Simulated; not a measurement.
GaAlPH: results and run times by method

GaAlPH has 4 atoms, and is taken here as neutral and with spin multiplicity 3, which need not be its ground state. A run at the CCSDT(Q)/cc-pVDZ level (68 basis functions) finished in 2.2 min, on 1 thread of an Arm Neoverse V1. Every run below took under five minutes.

Neighbour distances: Ga–P 2.10 Å, Al–P 2.35 Å, Ga–H 1.55 Å. Single points, computed with an electronic-structure code. Settings: unrestricted. Each run used 1 thread of an Arm Neoverse V1.

Method    Basis                   Energy (hartree)  Correlation energy (hartree)  Wall time  Notes
PBE       cc-pVDZ (68 functions)  −2508.55450       –                             20 s
r²SCAN    cc-pVDZ (68 functions)  −2509.07212       –                             48 s
HF        cc-pVDZ (68 functions)  −2506.39703       –                             11 s
HSE06     cc-pVDZ (68 functions)  −2508.62944       –                             20 s
PBE0      cc-pVDZ (68 functions)  −2508.64198       –                             7.5 s
ωB97M-V   cc-pVDZ (68 functions)  −2508.98644       –                             39 s
B2PLYP    cc-pVDZ (68 functions)  −2508.46073       –                             9.0 s      24 frozen orbitals
MP2       6-31G* (75 functions)   −2506.30243       −0.18957                      17 s       24 frozen orbitals; also forces
RPA@PBE   cc-pVDZ (68 functions)  −2506.74908       −0.39481                      33 s       24 frozen orbitals
CCSD(T)   cc-pVDZ (68 functions)  −2506.64397       −0.24694                      47 s       24 frozen orbitals
CCSDT(Q)  cc-pVDZ (68 functions)  −2506.64747       −0.25044                      2.2 min    24 frozen orbitals

No ratio to PBE/cc-pVDZ is drawn for the higher levels, because of different settings or searches for a lower state. CCSDT(Q)/cc-pVDZ lies 3.50 millihartree below CCSD(T)/cc-pVDZ. The T1 diagnostic reaches 0.053, so coupled cluster is less dependable here than usual.

The CCSDT(Q)/cc-pVDZ run was launched with:
    dft run in.yaml --threads 1 --pin off --events-out ev --progress --plain --max-ram 2393MiB

Times are wall-clock times, each measured once on a host shared with other jobs, which makes it rough. The times of the program are those of a development build of December 2026. Unless noted, its times include a search for a lower state from other starts. The results hold for the settings shown, and need not be converged.
